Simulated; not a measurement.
# Si2H2SO at 2 levels of theory: results, times and hardware

Si2H2SO (SMILES O=[SiH][Si]#[SH]) has 6 atoms, and is taken here as neutral and with spin multiplicity 1. A run at the r²SCAN-D4/def2-SVP level (78 basis functions) took 1.4 s, on 2 threads of an Intel Xeon Platinum 8488C (Sapphire Rapids). Every run below took under ten seconds.

Neighbour distances include: Si–S 2.21 Å, Si–Si 2.29 Å, Si–O 1.51 Å, S–H 1.33 Å. Single points, computed with an electronic-structure code. Each run used 2 threads of an Intel Xeon Platinum 8488C (Sapphire Rapids).
- r²SCAN-D4 (def2-SVP, 78 functions; no search from other starts): 1.4 s; energy −1053.08678 hartree
- HF (STO-3G, 34 functions): 0.33 s; energy −1039.26536 hartree

No cost ratio is given, since the runs differ in settings.

The r²SCAN-D4/def2-SVP run was launched with `dft run input.yaml --threads 2 --pin off --max-ram 4350MiB --events-out events.jsonl --progress --plain --runs-dir runs`.

Times are wall-clock times, each measured once on a host shared with other jobs, which makes it rough. The times of the program are those of a development build of December 2026. Unless noted, its times include a search for a lower state from other starts. The results hold for the settings shown, and need not be converged.
